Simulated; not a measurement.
# GaH3F: results and run times by method

GaH3F has 5 atoms, and is taken here as neutral and with spin multiplicity 2. A geometry optimisation at the PBE0/def2-SVP level (61 basis functions) took 14 s, on 1 thread of an Arm Neoverse V1.

Neighbour distances at the start: Ga–H 1.59 Å, F–H 0.92 Å. No bond of normal length joins GaH2 and HF, which come within 2.77 Å. Geometry optimisation, computed with an electronic-structure code. Settings: def2-SVP (61 functions); unrestricted. PBE0 took 14 s on 1 thread of an Arm Neoverse V1. Result: energy −2025.74497 hartree, dipole 2.47 D.

Neighbour distances at the start: Ga–H 1.60 Å, F–H 0.94 Å. No bond of normal length joins GaH2 and HF, which come within 2.77 Å. Geometry optimisation, computed with an electronic-structure code. Settings: def2-SVPD (85 functions); unrestricted. PBE took 8.4 s on 2 threads of an Arm Neoverse V2. Result: energy −2025.72718 hartree, dipole 2.78 D.

The PBE0/def2-SVP run was launched with `dft run input.yaml --threads 1 --pin off --max-ram 2048MiB --backend cpu --events-out ev --progress --plain --runs-dir out`.

Times are wall-clock times, each measured once on a host shared with other jobs, which makes it rough. The program was a development build of December 2026, and later builds may differ in speed. Unless noted, its times include a search for a lower state from other starts. The results hold for the settings shown, and need not be converged.
